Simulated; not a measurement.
Zn3Te4: results and run times by method

Zn3Te4 has 7 atoms, and is taken here with a charge of −1 and with spin multiplicity 2. A run at the B2PLYP/def2-SVP level (197 basis functions) took 30 s, on 4 threads of an Arm Neoverse V1, building on an earlier run. Every run below took under a minute.

Neighbour distances: Te–Te 2.83 Å, Zn–Te 2.49 to 2.50 Å, Zn–Zn 2.97 Å. Single points, run with an electronic-structure code. Settings: def2-SVP (197 functions); unrestricted; no search from other starts; core potential. Each one ran with 4 threads of an Arm Neoverse V1.

Method   Energy (hartree)  Wall time  Notes
PBE-D4   −6408.97944       36 s       started from an earlier run
PBE0-D4  −6409.13794       25 s
B2PLYP   −6407.66508       30 s       43 frozen orbitals; started from an earlier run

No ratio to PBE-D4 is drawn for PBE0-D4 or B2PLYP, because of different settings or a start from an earlier run. The highest filled level lies above zero in at least one run, where the extra charge is then held only by the finite basis.

The B2PLYP run was launched with:
    dft run in.yaml --threads 4 --pin off --events-out ev --progress --plain --max-ram 4787MiB

Each time is the wall time of a single run on a host shared with other jobs, which makes it rough. The program was a development build of December 2026, and later builds may differ in speed. Results belong to these settings; their convergence is not shown here.
